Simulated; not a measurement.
# NaAlBH2: results and run times by method

NaAlBH2 has 5 atoms, and is taken here as neutral and with spin multiplicity 2. A run at the CCSD(T)/def2-TZVPP level (133 basis functions) took 33 s, on 2 threads of an Intel Xeon 6975P-C (Granite Rapids). Every run below took under a minute.

Neighbour distances include: Na–Al 2.98 Å, Al–B 1.93 Å, Na–B 2.68 Å, Al–H 1.58 Å. Single points, run with an electronic-structure code. Settings: def2-TZVPP (133 functions); unrestricted. Hardware for each run: 2 threads of an Intel Xeon 6975P-C (Granite Rapids).

| Method | Energy (hartree) | Correlation energy (hartree) | Wall time | Notes |
| --- | --- | --- | --- | --- |
| PBE-D4 | −430.39364 | – | 3.9 s |  |
| r²SCAN-D4 | −430.61174 | – | 10 s |  |
| B3LYP-D4 | −430.73238 | – | 4.0 s |  |
| PBE0-D4 | −430.43341 | – | 4.7 s |  |
| ωB97M-V | −430.62624 | – | 14 s |  |
| CCSD(T) | −429.92126 | −0.38385 | 33 s | 7 frozen orbitals |

No ratio to PBE-D4 is drawn for the higher levels, because of different settings or searches for a lower state. ⟨S²⟩ of the unrestricted determinant reaches 1.34, against 0.75 for a pure spin state. The T1 diagnostic reaches 0.064, so coupled cluster is less dependable here than usual.

The CCSD(T) run was launched with `dft run in.yaml --threads 2 --pin off --events-out ev --progress --plain --max-ram 4352MiB`.

Times are wall-clock times, each measured once on a host shared with other jobs, which makes it rough. The program was a development build of December 2026, and later builds may differ in speed. Unless noted, its times include a search for a lower state from other starts. Results belong to these settings; their convergence is not shown here.
